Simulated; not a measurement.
What LDA and RPA@PBE cost for ZrCu4

ZrCu4 has 5 atoms, and is taken here with a charge of +1 and with spin multiplicity 2. A run at the RPA@PBE/def2-TZVP level (220 basis functions) took 26 s, on 4 threads of an Arm Neoverse V2, building on an earlier run. Every run below took under five minutes.

Neighbour distances: Zr–Cu 2.54 to 2.56 Å, Cu–Cu 2.43 to 2.66 Å. Single points, computed with an electronic-structure code. Settings: def2-TZVP (220 functions); unrestricted; no search from other starts; core potential; started from an earlier run. Hardware for each run: 4 threads of an Arm Neoverse V2.

Method     Energy (hartree)  Correlation energy (hartree)  Wall time  Notes
LDA        −6597.85346       –                             6.5 s
revPBE-D4  −6608.63496       –                             28 s
r²SCAN-D4  −6608.93398       –                             75 s
PBE0-D4    −6607.94796       –                             74 s
B2PLYP     −6607.62031       –                             48 s       36 frozen orbitals
MP2        −6604.01570       −2.02651                      79 s       36 frozen orbitals
RPA@PBE    −6604.35916       −2.65618                      26 s       36 frozen orbitals

No ratio to LDA is drawn for the higher levels, because of a start from an earlier run. ⟨S²⟩ of the unrestricted determinant reaches 1.86, against 0.75 for a pure spin state.

The RPA@PBE run was launched with:
    dft run in.yaml --threads 4 --pin off --events-out ev --progress --plain --max-ram 4787MiB

Each time is the wall time of a single run on a host shared with other jobs, which makes it rough. The program was a development build of December 2026, and later builds may differ in speed. The results hold for the settings shown, and need not be converged.
